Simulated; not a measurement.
# C3B2 at 5 levels of theory: results, times and hardware

C3B2 has 5 atoms, and is taken here as neutral and with spin multiplicity 1. A run at the PBE0-D4/def2-TZVP level (155 basis functions) finished in 2.4 s, on 2 threads of an Arm Neoverse V1, building on an earlier run.

Neighbour distances: C–C 1.30 Å, B–C 1.42 Å. Single points, run with an electronic-structure code. Settings: def2-TZVP (155 functions); no search from other starts; started from an earlier run. Hardware for each run: 2 threads of an Arm Neoverse V1.
- PBE-D4 (also forces): 2.2 s; energy −163.49017 hartree, HOMO–LUMO gap 0.17 eV, dipole 0.55 D
- B97M-V: 5.5 s; energy −163.73860 hartree, HOMO–LUMO gap 0.35 eV
- r²SCAN-D4: 3.3 s; energy −163.59590 hartree, HOMO–LUMO gap 0.28 eV
- PBE0-D4: 2.4 s; energy −163.46303 hartree, HOMO–LUMO gap 1.21 eV
- r²SCANh-D4: 3.7 s; energy −163.57480 hartree, HOMO–LUMO gap 0.66 eV

No ratio to PBE-D4 is drawn for the higher levels, since the runs differ in settings.

The PBE0-D4 run was launched with `dft run in.yaml --threads 2 --pin off --events-out ev --progress --plain --max-ram 4352MiB`.

Times are wall-clock times, each measured once on a host shared with other jobs, which makes it rough. The times of the program are those of a development build of December 2026. Results belong to these settings; their convergence is not shown here.
